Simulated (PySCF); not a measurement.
# C5H9O2: results and run times by method

C5H9O2 (SMILES CC(O)C=CC[O-]) has 16 atoms, and is taken here with a charge of −1 and with spin multiplicity 1. A run at the ωB97X-D3(BJ)/ma-def2-SVP level (171 basis functions) needed 8.8 s in PySCF, on 1 thread of an Arm Neoverse V1. Every run below took under ten seconds.

Neighbour distances: C–O 1.35 to 1.37 Å, C–C 1.34 to 1.53 Å, O–H 1.11 Å, C–H 1.10 to 1.13 Å. Single points, computed with PySCF 2.14.0 (with in-house routines). Settings: density fitting. Hardware for each run: 1 thread of an Arm Neoverse V1.
- BHandHLYP (6-31G, 81 functions): 4.0 s; energy −346.04323 hartree, HOMO–LUMO gap 8.32 eV
- ωB97X-D3(BJ) (ma-def2-SVP, 171 functions): 8.8 s; energy −346.28208 hartree, HOMO–LUMO gap 8.38 eV

No cost ratio is given, since the runs differ in settings.

Times are wall-clock times, each measured once on a host shared with other jobs, which makes it rough. The results hold for the settings shown, and need not be converged.
